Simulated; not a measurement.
Timings for Al2BH5O: PBE, CCSD(T) and more

Al2BH5O has 9 atoms, and is taken here as neutral and with spin multiplicity 1. A run at the CCSD(T)/def2-TZVPP level (216 basis functions) needed 70 s, on 2 threads of an Arm Neoverse V1.

Neighbour distances include: Al–Al 2.50 Å, Al–O 1.84 to 1.91 Å, Al–B 2.13 Å, Al–H 1.59 Å. Single points, computed with an electronic-structure code. Settings: def2-TZVPP (216 functions). Hardware for each run: 2 threads of an Arm Neoverse V1.

Method     Energy (hartree)  Correlation energy (hartree)  HOMO–LUMO gap (eV)  Wall time  Notes
PBE-D4     −587.57771        –                             –                   3.0 s
r²SCAN-D4  −587.86758        –                             –                   5.0 s
B3LYP-D4   −588.04696        –                             –                   3.2 s
PBE0-D4    −587.63241        –                             3.04                3.7 s
ωB97M-V    −587.89767        –                             –                   13 s
CCSD(T)    −586.90485        −0.56233                      –                   70 s       12 frozen orbitals

On like hardware and at like settings, r²SCAN-D4 took about 1.7 times as long as PBE-D4, ωB97M-V about 4.2 times and CCSD(T) about 24 times.

The CCSD(T) run was launched with:
    dft run in.yaml --threads 2 --pin off --events-out ev --progress --plain --max-ram 4352MiB

Each time is the wall time of a single run on a shared host, where other jobs can slow it. The times of the program are those of a development build of December 2026. Unless noted, its times include a search for a lower state from other starts. The results hold for the settings shown, and need not be converged.
